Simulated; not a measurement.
# What r²SCAN and CCSD(T) cost for MgAlSiH5O

MgAlSiH5O (SMILES [MgH][AlH][O][SiH3]) has 9 atoms, and is taken here as neutral and with spin multiplicity 1. A run at the CCSD(T)/def2-SVP level (93 basis functions) needed 4.5 s, on 2 threads of an Arm Neoverse V2. Every run below took under ten seconds.

Neighbour distances include: Mg–Al 2.73 Å, Si–O 1.65 Å, Al–O 1.72 Å, Si–H 1.49 to 1.50 Å. Single points, run with an electronic-structure code. Each one ran with 2 threads of an Arm Neoverse V2.

| Method | Basis | Energy (hartree) | Correlation energy (hartree) | HOMO–LUMO gap (eV) | Dipole (D) | Wall time | Notes |
| --- | --- | --- | --- | --- | --- | --- | --- |
| PBE0 | def2-TZVPD (206 functions) | −809.91094 | – | 4.26 | 0.82 | 7.2 s | also forces |
| MP2 | def2-TZVPP (217 functions) | −809.00301 | −0.63877 | – | – | 3.9 s | 12 frozen orbitals |
| CCSD(T) | def2-SVP (93 functions) | −808.44246 | −0.43896 | – | – | 4.5 s | 12 frozen orbitals |

No ratio to PBE0/def2-TZVPD is drawn for MP2/def2-TZVPP or CCSD(T)/def2-SVP, since the runs differ in settings.

Another geometry was used too. Neighbour distances include: Mg–Al 2.51 Å, Si–O 1.63 Å, Al–O 1.70 Å, Si–H 1.46 to 1.47 Å. Single point, run with an electronic-structure code. Settings: def2-SVP (93 functions); no search from other starts. r²SCAN-D4 took 1.7 s on 2 threads of an Arm Neoverse V2. Result: energy −809.85105 hartree.

The CCSD(T)/def2-SVP run was launched with `dft run input.yaml --threads 2 --pin off --max-ram 4350MiB --events-out events.jsonl --progress --plain --runs-dir runs`.

Times are wall-clock times, each measured once on a host shared with other jobs, which makes it rough. The times of the program are those of a development build of December 2026. Unless noted, its times include a search for a lower state from other starts. The results hold for the settings shown, and need not be converged.
